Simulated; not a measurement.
# Timings for CH6BFMgSi: PBE0, CCSD(T) and more

CH6BFMgSi has 11 atoms, and is taken here as neutral and with spin multiplicity 1. A run at the CCSD(T)/def2-SVP level (108 basis functions) needed 13 s, on 2 threads of an Arm Neoverse V1.

Neighbour distances include: Mg–Si 2.76 Å, Mg–F 1.77 Å, Si–C 1.86 Å, Mg–C 2.24 Å. Single points, run with an electronic-structure code. Hardware for each run: 2 threads of an Arm Neoverse V1.

| Method | Basis | Energy (hartree) | Correlation energy (hartree) | HOMO–LUMO gap (eV) | Dipole (D) | Wall time | Notes |
| --- | --- | --- | --- | --- | --- | --- | --- |
| PBE0 | def2-TZVPD (246 functions) | −655.70865 | – | 6.15 | 2.98 | 10 s | also forces |
| MP2 | def2-TZVPP (251 functions) | −655.03500 | −0.86951 | – | – | 6.0 s | 9 frozen orbitals |
| CCSD(T) | def2-SVP (108 functions) | −654.42377 | −0.63200 | – | – | 13 s | 9 frozen orbitals |

No ratio to PBE0/def2-TZVPD is drawn for MP2/def2-TZVPP or CCSD(T)/def2-SVP, since the runs differ in settings.

The CCSD(T)/def2-SVP run was launched with `dft run input.yaml --threads 2 --pin off --max-ram 4350MiB --events-out events.jsonl --progress --plain --runs-dir runs`.

Each time is the wall time of a single run on a host shared with other jobs, which makes it rough. The times of the program are those of a development build of December 2026. Unless noted, its times include a search for a lower state from other starts. The results hold for the settings shown, and need not be converged.
